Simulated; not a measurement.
MgSiOCl: results and run times by method

MgSiOCl has 4 atoms, and is taken here with a charge of +1 and with spin multiplicity 1. A run at the CCSD(T)/def2-TZVPP level (147 basis functions) finished in 11 s, on 2 threads of an Arm Neoverse V1. Every run below took under a minute.

Neighbour distances: Mg–Cl 2.13 Å, Si–O 1.54 Å, Mg–O 1.90 Å. Single points, computed with an electronic-structure code. Settings: def2-TZVPP (147 functions). Hardware for each run: 2 threads of an Arm Neoverse V1.

Method     Energy (hartree)  Correlation energy (hartree)  HOMO–LUMO gap (eV)  Wall time  Notes
PBE-D4     −1024.39805       –                             –                   1.4 s
r²SCAN-D4  −1024.81229       –                             –                   3.7 s
B3LYP-D4   −1024.99515       –                             –                   2.0 s
PBE0-D4    −1024.47415       –                             4.53                2.0 s
ωB97M-V    −1024.87942       –                             –                   7.0 s
CCSD(T)    −1023.62017       −0.73552                      –                   11 s       12 frozen orbitals

At the same numerical settings on the same kind of machine, r²SCAN-D4 took about 2.5 times as long as PBE-D4, ωB97M-V about 4.8 times and CCSD(T) about 7.2 times.

The CCSD(T) run was launched with:
    dft run in.yaml --threads 2 --pin off --events-out ev --progress --plain --max-ram 4352MiB

Each time is the wall time of a single run on a shared host, where other jobs can slow it. The times of the program are those of a development build of December 2026. Unless noted, its times include a search for a lower state from other starts. Results belong to these settings; their convergence is not shown here.
